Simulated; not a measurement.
# The cost of calculations on C2H9GeO2

C2H9GeO2 (SMILES C[OH+][GeH]([CH3])[OH]) has 14 atoms, and is taken here with a charge of +1 and with spin multiplicity 1. A run at the r²SCAN-D4/def2-SVP level (133 basis functions) took 4.5 s, on 2 threads of an Intel Xeon at 2.5 GHz (Skylake/Cascade Lake).

Neighbour distances include: Ge–O 1.69 to 2.18 Å, Ge–C 1.96 Å, C–O 1.44 Å, Ge–H 1.52 Å. Single points, run with an electronic-structure code. Hardware for each run: 2 threads of an Intel Xeon at 2.5 GHz (Skylake/Cascade Lake).
- r²SCAN-D4 (def2-SVP, 133 functions; no search from other starts): 4.5 s; energy −2308.27935 hartree
- HF (STO-3G, 47 functions): 0.76 s; energy −2279.37040 hartree

No ratio is drawn from the two times, since the runs differ in settings.

The r²SCAN-D4/def2-SVP run was launched with `dft run input.yaml --threads 2 --pin off --max-ram 4350MiB --events-out events.jsonl --progress --plain --runs-dir runs`.

Times are wall-clock times, each measured once on a host shared with other jobs, which makes it rough. The times of the program are those of a development build of December 2026. Unless noted, its times include a search for a lower state from other starts. The results hold for the settings shown, and need not be converged.
